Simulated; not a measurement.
# What PBE and CCSD(T) cost for BNH6S

BNH6S has 9 atoms, and is taken here as neutral and with spin multiplicity 1. A run at the CCSD(T)/def2-TZVPP level (188 basis functions) took 42 s, on 2 threads of an Arm Neoverse V1. Every run below took under a minute.

Neighbour distances include: B–S 1.89 Å, B–N 1.64 Å, S–H 1.34 Å, N–H 1.02 Å. Single points, run with an electronic-structure code. Hardware for each run: 2 threads of an Arm Neoverse V1.

| Method | Basis | Energy (hartree) | Correlation energy (hartree) | HOMO–LUMO gap (eV) | Wall time | Notes |
| --- | --- | --- | --- | --- | --- | --- |
| LDA | def2-TZVPP (188 functions) | −479.33448 | – | – | 1.2 s |  |
| PBE-D4 | def2-TZVPP (188 functions) | −481.20147 | – | – | 2.0 s |  |
| B97M-V | def2-TZVPP (188 functions) | −481.38657 | – | – | 9.0 s |  |
| r²SCAN-D4 | def2-TZVPP (188 functions) | −481.40992 | – | – | 4.1 s |  |
| B3LYP-D4 | def2-TZVPP (188 functions) | −481.52584 | – | – | 2.8 s |  |
| PBE0-D4 | def2-TZVPP (188 functions) | −481.24989 | – | 6.25 | 2.7 s |  |
| ωB97M-V | def2-TZVPP (188 functions) | −481.41395 | – | – | 8.5 s |  |
| PBE-QIDH | def2-TZVPP (188 functions) | −481.15129 | – | – | 4.8 s | 7 frozen orbitals |
| MP2 | def2-QZVPP (364 functions) | −480.82767 | −0.57560 | – | 17 s | 7 frozen orbitals |
| RPA@PBE | def2-TZVPP (188 functions) | −481.12414 | −0.92041 | – | 4.2 s | 7 frozen orbitals |
| CCSD(T) | def2-TZVPP (188 functions) | −480.83740 | −0.60096 | – | 42 s | 7 frozen orbitals |

With matching settings and hardware, PBE-QIDH/def2-TZVPP took about 2.4 times as long as PBE-D4/def2-TZVPP, RPA@PBE/def2-TZVPP about 2.1 times and CCSD(T)/def2-TZVPP about 21 times. No ratio to PBE-D4/def2-TZVPP is drawn for MP2/def2-QZVPP, since the runs differ in settings.

The CCSD(T)/def2-TZVPP run was launched with `dft run in.yaml --threads 2 --pin off --events-out ev --progress --plain --max-ram 4352MiB`.

Each time is the wall time of a single run on a host shared with other jobs, which makes it rough. The times of the program are those of a development build of December 2026. Unless noted, its times include a search for a lower state from other starts. Results belong to these settings; their convergence is not shown here.
